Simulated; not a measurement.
KSiPHS at 2 levels of theory: results, times and hardware

KSiPHS (SMILES [SiH]12[P]3[S]1[K]23) has 5 atoms, and is taken here as neutral and with spin multiplicity 2. A run at the r²SCAN-D4/def2-SVP level (83 basis functions) took 17 s, on 1 thread of an Intel Xeon at 2.5 GHz (Skylake/Cascade Lake).

Neighbour distances include: K–S 2.94 Å, K–P 3.03 Å, K–Si 3.12 Å, P–S 2.03 Å. Single points, computed with an electronic-structure code. Settings: unrestricted. Hardware for each run: 1 thread of an Intel Xeon at 2.5 GHz (Skylake/Cascade Lake).

Method     Basis                    Energy (hartree)  Wall time  Notes
r²SCAN-D4  def2-SVP (83 functions)  −1629.08654       17 s       no search from other starts
HF         STO-3G (41 functions)    −1609.34507       2.4 s

No ratio is drawn from the two times, since the runs differ in settings. A busy host probably lengthened the runs of r²SCAN-D4/def2-SVP and HF/STO-3G.

The r²SCAN-D4/def2-SVP run was launched with:
    dft run input.yaml --threads 1 --pin off --max-ram 2610MiB --events-out events.jsonl --progress --plain --runs-dir runs

Times are wall-clock times, each measured once on a host shared with other jobs, which makes it rough. The program was a development build of December 2026, and later builds may differ in speed. Unless noted, its times include a search for a lower state from other starts. The results hold for the settings shown, and need not be converged.
